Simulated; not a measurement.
# Timings for MgPd2Hg: PBE and r²SCAN

The system is a crystal of composition MgPd2Hg. A relaxation of cell and atoms at the r²SCAN level (4 atoms, 12×12×12 k mesh) finished in 2.0 min, on 1 thread of an Intel Xeon Platinum 8259CL (Cascade Lake). Every run below took under five minutes.

Starting cell: 4 atoms, space group Fm-3m, edges of 4.561 Å, angles of 60°, 16.77 Å³ per atom. Relaxations of cell and atoms, computed with an electronic-structure code. Settings: a 12×12×12 k mesh; no spin polarisation. Each one ran with 1 thread of an Intel Xeon Platinum 8259CL (Cascade Lake).

| Method | Basis | Relaxed volume (Å³/atom) | Gap (eV) | Wall time |
| --- | --- | --- | --- | --- |
| PBE | PAW, 420 eV | 17.13 | none | 50 s |
| r²SCAN | PAW, 500 eV | 16.62 | none | 2.0 min |

No cost ratio is given, since the runs differ in settings.

The r²SCAN run was launched with `dft run input.yaml --threads 1 --pin off --max-ram 2560MiB --backend cpu --events-out ev --progress --plain --runs-dir out`.

Each time is the wall time of a single run on a host shared with other jobs, which makes it rough. The times of the program are those of a development build of December 2026. The results hold for the settings shown, and need not be converged.
